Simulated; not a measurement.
# Ca3TiN3 at 2 levels of theory: results, times and hardware

The system is a crystal of composition Ca3TiN3. A run at the r²SCAN level (14 atoms, 6×6×6 k mesh) took 57 s, on 1 thread of an Intel Xeon 6975P-C (Granite Rapids).

Cell: 14 atoms, space group Cmcm, edges of 6.893, 6.893 and 5.007 Å, angles of 90°, 90° and 100.2°, 16.73 Å³ per atom. Single points with forces and stress, computed with an electronic-structure code. Settings: a 6×6×6 k mesh; no spin polarisation. Hardware for each run: 1 thread of an Intel Xeon 6975P-C (Granite Rapids).
- PBE (plane waves to 420 eV with PAW; started from an earlier run; also bands on a path, DOS, populations and fields on a grid): 2.2 min; no gap, pressure 0.0 GPa, largest force 0.004 eV/Å
- r²SCAN (plane waves to 500 eV with PAW): 57 s; no gap, pressure −1.4 GPa, largest force 0.131 eV/Å

No ratio is drawn from the two times, since the runs differ in settings.

The r²SCAN run was launched with `dft run input.yaml --threads 1 --pin off --max-ram 2560MiB --backend cpu --events-out ev --progress --plain --runs-dir out`.

Times are wall-clock times, each measured once on a shared host, where other jobs can slow it. The times of the program are those of a development build of December 2026. Results belong to these settings; their convergence is not shown here.
